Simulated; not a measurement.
# The cost of calculations on C2LiMg

C2LiMg (SMILES [Li][Mg-]1[C]=[C+]1) has 4 atoms, and is taken here as neutral and with spin multiplicity 2. A run at the r²SCAN-D4/def2-SVP level (55 basis functions) finished in 2.6 s, on 1 thread of an Arm Neoverse V2. Every run below took under ten seconds.

Neighbour distances: Mg–C 2.22 to 2.23 Å, Li–Mg 2.54 Å, C–C 1.22 Å. Single points, computed with an electronic-structure code. Settings: unrestricted. Hardware for each run: 1 thread of an Arm Neoverse V2.

| Method | Basis | Energy (hartree) | Wall time | Notes |
| --- | --- | --- | --- | --- |
| r²SCAN-D4 | def2-SVP (55 functions) | −283.41829 | 2.6 s | no search from other starts |
| HF | STO-3G (24 functions) | −279.13019 | 0.28 s |  |

No cost ratio is given, since the runs differ in settings.

The r²SCAN-D4/def2-SVP run was launched with `dft run input.yaml --threads 1 --pin off --max-ram 2610MiB --events-out events.jsonl --progress --plain --runs-dir runs`.

Times are wall-clock times, each measured once on a host shared with other jobs, which makes it rough. The program was a development build of December 2026, and later builds may differ in speed. Unless noted, its times include a search for a lower state from other starts. Results belong to these settings; their convergence is not shown here.
